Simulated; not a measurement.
# C5H4Cl2O: results and run times by method

C5H4Cl2O (SMILES O=C1C=C(C(Cl)Cl)C1) has 12 atoms, and is taken here as neutral and with spin multiplicity 1. A run at the r²SCAN-D4/def2-SVP level (140 basis functions) finished in 0.92 s, on 4 threads of an Intel Xeon 6975P-C (Granite Rapids).

Neighbour distances: C–Cl 1.79 Å, C–O 1.19 Å, C–C 1.35 to 1.55 Å, C–H 1.07 to 1.09 Å. Single points, run with an electronic-structure code. Hardware for each run: 4 threads of an Intel Xeon 6975P-C (Granite Rapids).

| Method | Basis | Energy (hartree) | Wall time | Notes |
| --- | --- | --- | --- | --- |
| r²SCAN-D4 | def2-SVP (140 functions) | −1187.80331 | 0.92 s | no search from other starts |
| HF | STO-3G (52 functions) | −1172.26627 | 0.16 s |  |

No cost ratio is given, since the runs differ in settings.

The r²SCAN-D4/def2-SVP run was launched with `dft run input.yaml --threads 4 --pin off --max-ram 7830MiB --events-out events.jsonl --progress --plain --runs-dir runs`.

Each time is the wall time of a single run on a shared host, where other jobs can slow it. The program was a development build of December 2026, and later builds may differ in speed. Unless noted, its times include a search for a lower state from other starts. The results hold for the settings shown, and need not be converged.
